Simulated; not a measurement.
C2HAlSi: results and run times by method

C2HAlSi has 5 atoms, and is taken here as neutral and with spin multiplicity 1. A run at the r²SCAN-D4/def2-SVP level (69 basis functions) took 5.4 s, on 1 thread of an Intel Xeon at 2.5 GHz (Skylake/Cascade Lake). Every run below took under ten seconds.

Neighbour distances: Si–C 1.79 Å, Al–C 1.96 Å, C–C 1.27 Å, Al–H 1.64 Å. Single points, computed with an electronic-structure code. Each one ran with 1 thread of an Intel Xeon at 2.5 GHz (Skylake/Cascade Lake).

Method     Basis                    Energy (hartree)  Wall time  Notes
r²SCAN-D4  def2-SVP (69 functions)  −608.18525        5.4 s      no search from other starts
HF         STO-3G (29 functions)    −599.66938        1.3 s

No ratio is drawn from the two times, since the runs differ in settings.

The r²SCAN-D4/def2-SVP run was launched with:
    dft run input.yaml --threads 1 --pin off --max-ram 2610MiB --events-out events.jsonl --progress --plain --runs-dir runs

Times are wall-clock times, each measured once on a host shared with other jobs, which makes it rough. The program was a development build of December 2026, and later builds may differ in speed. Unless noted, its times include a search for a lower state from other starts. The results hold for the settings shown, and need not be converged.
